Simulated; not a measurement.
# CORu: results and run times by method

CORu has 3 atoms, and is taken here with a charge of +1 and with spin multiplicity 6, which need not be its ground state. A run at the CCSDT(Q)/def2-SVP level (59 basis functions) finished in 74 s, on one NVIDIA H100 GPU and 2 threads of an AMD EPYC 7R13 (Zen 3). Every run below took under five minutes.

Neighbour distances: Ru–C 2.55 Å, C–O 1.11 Å. Single points, computed with an electronic-structure code. Settings: def2-SVP (59 functions); unrestricted; core potential.

| Method | Energy (hartree) | Correlation energy (hartree) | Wall time | Hardware | Notes |
| --- | --- | --- | --- | --- | --- |
| PBE | −207.60148 | – | 50 s | 1 thread, AMD EPYC 7R13 (Zen 3) |  |
| B97M-V | −207.69434 | – | 3.5 min | 1 thread, AMD EPYC 7R13 (Zen 3) |  |
| r²SCAN | −207.69467 | – | 75 s | 1 thread, AMD EPYC 7R13 (Zen 3) |  |
| HF | −206.50680 | – | 7.0 s | 1 thread, AMD EPYC 7R13 (Zen 3) |  |
| B3LYP | −207.74240 | – | 30 s | 1 thread, AMD EPYC 7R13 (Zen 3) |  |
| PBE0 | −207.57948 | – | 12 s | 1 thread, AMD EPYC 7R13 (Zen 3) |  |
| ωB97M-V | −207.60026 | – | 40 s | 1 thread, AMD EPYC 7R13 (Zen 3) |  |
| B2PLYP | −207.42256 | – | 48 s | 1 thread, AMD EPYC 7R13 (Zen 3) | 6 frozen orbitals |
| RPA@PBE | −207.08217 | −0.61123 | 32 s | 1 thread, AMD EPYC 7R13 (Zen 3) | 6 frozen orbitals |
| CCSD(T) | −206.91144 | −0.40464 | 43 s | 1 thread, AMD EPYC 7R13 (Zen 3) | 6 frozen orbitals |
| CCSDT(Q) | −206.91337 | −0.40657 | 74 s | 1 × NVIDIA H100 + 2 threads, AMD EPYC 7R13 (Zen 3) | 6 frozen orbitals |

No ratio to PBE is drawn for the higher levels, because of different hardware or searches for a lower state. CCSDT(Q) lies 1.93 millihartree below CCSD(T).

The CCSDT(Q) run was launched with `dft run in.yaml --threads 2 --pin off --events-out ev --progress --plain --max-ram 24576MiB --backend cuda --devices 0, --max-vram 18GiB`.

Each time is the wall time of a single run on a shared host, where other jobs can slow it. Other jobs may have used the GPU too. The times of the program are those of a development build of December 2026. Unless noted, its times include a search for a lower state from other starts. The results hold for the settings shown, and need not be converged.
